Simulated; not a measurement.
# C4H9I at 3 levels of theory: results, times and hardware

C4H9I (SMILES CC(C)CI) has 14 atoms, and is taken here as neutral and with spin multiplicity 1. A run at the CCSD(T)/def2-SVP level (127 basis functions) needed 44 s, on 2 threads of an Arm Neoverse V1.

Neighbour distances: C–I 2.17 Å, C–C 1.52 Å, C–H 1.10 to 1.11 Å. Single points, run with an electronic-structure code. Settings: core potential. Hardware for each run: 2 threads of an Arm Neoverse V1.
- MP2 (def2-TZVPP, 300 functions; 8 frozen orbitals): 14 s; energy −454.64515 hartree, correlation energy −1.21140 hartree
- CCSD(T) (def2-SVP, 127 functions; 8 frozen orbitals): 44 s; energy −454.04279 hartree, correlation energy −0.78915 hartree

No ratio is drawn from the two times, since the runs differ in settings.

Another geometry was used too. Neighbour distances: C–I 2.16 Å, C–C 1.52 to 1.53 Å, C–H 1.09 to 1.10 Å. Single point, computed with an electronic-structure code. Settings: def2-SVP (127 functions); no search from other starts; core potential. r²SCAN-D4 took 3.3 s on 2 threads of an Arm Neoverse V1. Result: energy −455.44804 hartree.

The CCSD(T)/def2-SVP run was launched with `dft run input.yaml --threads 2 --pin off --max-ram 4350MiB --events-out events.jsonl --progress --plain --runs-dir runs`.

Each time is the wall time of a single run on a host shared with other jobs, which makes it rough. The program was a development build of December 2026, and later builds may differ in speed. Unless noted, its times include a search for a lower state from other starts. Results belong to these settings; their convergence is not shown here.
